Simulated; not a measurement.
# Timings for CH2Ge3: HF and r²SCAN

CH2Ge3 has 6 atoms, and is taken here as neutral and with spin multiplicity 1. A run at the r²SCAN-D4/def2-SVP level (120 basis functions) needed 2.3 s, on 2 threads of an Arm Neoverse V2. Every run below took under ten seconds.

Neighbour distances: Ge–Ge 2.71 Å, Ge–C 1.88 to 1.93 Å, Ge–H 1.65 Å. No bond of normal length joins CHGe3 and H, which come within 1.92 Å. Single points, run with an electronic-structure code. Each run used 2 threads of an Arm Neoverse V2.

| Method | Basis | Energy (hartree) | Wall time | Notes |
| --- | --- | --- | --- | --- |
| r²SCAN-D4 | def2-SVP (120 functions) | −6269.39766 | 2.3 s | no search from other starts |
| HF | STO-3G (61 functions) | −6193.64929 | 0.40 s |  |

No ratio is drawn from the two times, since the runs differ in settings.

The r²SCAN-D4/def2-SVP run was launched with `dft run input.yaml --threads 2 --pin off --max-ram 4350MiB --events-out events.jsonl --progress --plain --runs-dir runs`.

Each time is the wall time of a single run on a host shared with other jobs, which makes it rough. The program was a development build of December 2026, and later builds may differ in speed. Unless noted, its times include a search for a lower state from other starts. The results hold for the settings shown, and need not be converged.
